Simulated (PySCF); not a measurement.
# SnBrClF2 at 3 levels of theory: results, times and hardware

SnBrClF2 (SMILES [F][Sn]([F])([Cl])[Br]) has 5 atoms, and is taken here as neutral and with spin multiplicity 1. A run at the PBE0/def2-SVPD level (146 basis functions) took 96 s in PySCF, on 1 thread of an Intel Xeon at 2.7 GHz.

Neighbour distances: Sn–Br 2.42 Å, Sn–Cl 2.27 Å, Sn–F 1.89 Å. Single points with forces, run with PySCF 2.14.0. Settings: core potential. Each one ran with 1 thread of an Intel Xeon at 2.7 GHz.

| Method | Basis | Energy (hartree) | HOMO–LUMO gap (eV) | Dipole (D) | Wall time |
| --- | --- | --- | --- | --- | --- |
| BLYP | def2-SVPD (146 functions) | −3447.84400 | 3.84 | 1.91 | 78 s |
| HF | def2-SVP (104 functions) | −3443.65618 | 13.34 | 2.11 | 17 s |
| PBE0 | def2-SVPD (146 functions) | −3447.25683 | 6.21 | 1.97 | 96 s |

With matching settings and hardware, PBE0/def2-SVPD took about 1.2 times as long as BLYP/def2-SVPD.

The PBE0/def2-SVPD run was launched with `OMP_NUM_THREADS=1 python run.py`.

Times are wall-clock times, each measured once on a host shared with other jobs, which makes it rough. The results hold for the settings shown, and need not be converged.
